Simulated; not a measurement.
How long does CCSD(T) take for C3H4F2O2Si?

C3H4F2O2Si (SMILES C=COC(=O)[SiH](F)F) has 12 atoms, and is taken here as neutral and with spin multiplicity 1. A run at the CCSD(T)/def2-SVP level (136 basis functions) took 32 s, on 4 threads of an Arm Neoverse V1. Every run below took under a minute.

Neighbour distances include: Si–F 1.62 Å, Si–C 1.92 Å, C–O 1.21 to 1.39 Å, C–C 1.34 Å. Single points, computed with an electronic-structure code. Each run used 4 threads of an Arm Neoverse V1.

Method   Basis                       Energy (hartree)  Correlation energy (hartree)  Wall time  Notes
MP2      def2-TZVPP (315 functions)  −755.33594        −1.54735                      11 s       12 frozen orbitals
CCSD(T)  def2-SVP (136 functions)    −754.39173        −1.28757                      32 s       12 frozen orbitals

No ratio is drawn from the two times, since the runs differ in settings.

Another geometry was used too. Neighbour distances include: Si–F 1.59 Å, Si–C 1.92 Å, C–O 1.20 to 1.38 Å, C–C 1.32 Å. Single point, computed with an electronic-structure code. Settings: def2-SVP (136 functions); no search from other starts. r²SCAN-D4 took 1.9 s on 4 threads of an Arm Neoverse V1. Result: energy −755.74649 hartree.

The CCSD(T)/def2-SVP run was launched with:
    dft run input.yaml --threads 4 --pin off --max-ram 7830MiB --events-out events.jsonl --progress --plain --runs-dir runs

Times are wall-clock times, each measured once on a host shared with other jobs, which makes it rough. The program was a development build of December 2026, and later builds may differ in speed. Unless noted, its times include a search for a lower state from other starts. The results hold for the settings shown, and need not be converged.
